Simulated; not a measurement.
# Timings for Sr6Te6: PBE, HSE06 and more

The system is a slab of composition Sr6Te6. A run at the HSE06 level (12 atoms, 4×4×1 k mesh) took 3.6 min, on 4 threads of an Intel Xeon Platinum 8259CL (Cascade Lake). Every run below took under ten minutes.

Cell: 12 atoms, edges of 4.751, 4.751 and 30.798 Å, angles of 90°. Single points, run with an electronic-structure code. Settings: plane waves to 420 eV with PAW (an earlier set); no spin polarisation. Each run used 4 threads of an Intel Xeon Platinum 8259CL (Cascade Lake).
- PBE (10×10×1 mesh; also forces): 44 s; gap 1.86 eV, largest force 0.006 eV/Å
- HSE06 (4×4×1 mesh; also fields on a grid): 3.6 min; gap 2.59 eV

No ratio is drawn from the two times, since the runs differ in settings.

Another structure of this composition, at the start: 12 atoms, edges of 4.715, 4.715 and 30.669 Å, angles of 90°. Relaxation of the atoms, computed with an electronic-structure code. Further output: fields on a grid. Settings: plane waves to 500 eV with PAW (an earlier set); an 8×8×1 k mesh; no spin polarisation. r²SCAN+rVV10 took 5.7 min on 4 threads of an Intel Xeon at 2.7 GHz. Result: gap 2.16 eV.

The HSE06 run was launched with `dft run input.yaml --threads 4 --pin off --max-ram 12288MiB --backend cpu --events-out ev --progress --plain --runs-dir out`.

Times are wall-clock times, each measured once on a shared host, where other jobs can slow it. The times of the program are those of a development build of December 2026. Gaps lie between the cell's highest filled and lowest empty level on the k mesh. Results belong to these settings; their convergence is not shown here.
